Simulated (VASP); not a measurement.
# Na3SO4F: results and run times by method

The system is a slab of composition Na3SO4F. A run at the r²SCAN level (9 atoms, 4×4×1 shifted k mesh) took 16 min in VASP, with 1 MPI rank on an Intel Xeon.

Cell: 9 atoms, edges of 4.740, 4.594 and 18.405 Å, angles of 90°, 90° and 92.4°. Single point with forces and stress, run with VASP 6.6.1. Settings: plane waves to 520 eV with PAW (F, Na_pv, O, S); a 4×4×1 shifted k mesh; no spin polarisation. PBE took 4.2 min with 1 MPI rank on an Intel Xeon Platinum 8481C (Sapphire Rapids). Result: gap 3.57 eV, largest force 14.284 eV/Å.

The forces show that the atoms are well away from equilibrium.

Another structure of this composition: 9 atoms, edges of 4.885, 4.962 and 17.663 Å, angles of 90°, 90° and 92.2°. Single point with forces and stress, computed with VASP 6.6.1. Settings: plane waves to 580 eV with PAW (F, Na_pv, O, S); a 4×4×1 shifted k mesh; no spin polarisation. r²SCAN took 16 min with 1 MPI rank on an Intel Xeon. Result: gap 3.94 eV, largest force 7.357 eV/Å.

The forces show that the atoms are well away from equilibrium. The time of r²SCAN includes a first step with PBE, which took 5.4 min.

Each step of the r²SCAN run was launched with `mpirun -np 1 vasp_std > vasp.out`.

Times are wall-clock times, each measured once on a shared host, where other jobs can slow it. Gaps lie between the cell's highest filled and lowest empty level on the k mesh. The results hold for the settings shown, and need not be converged.
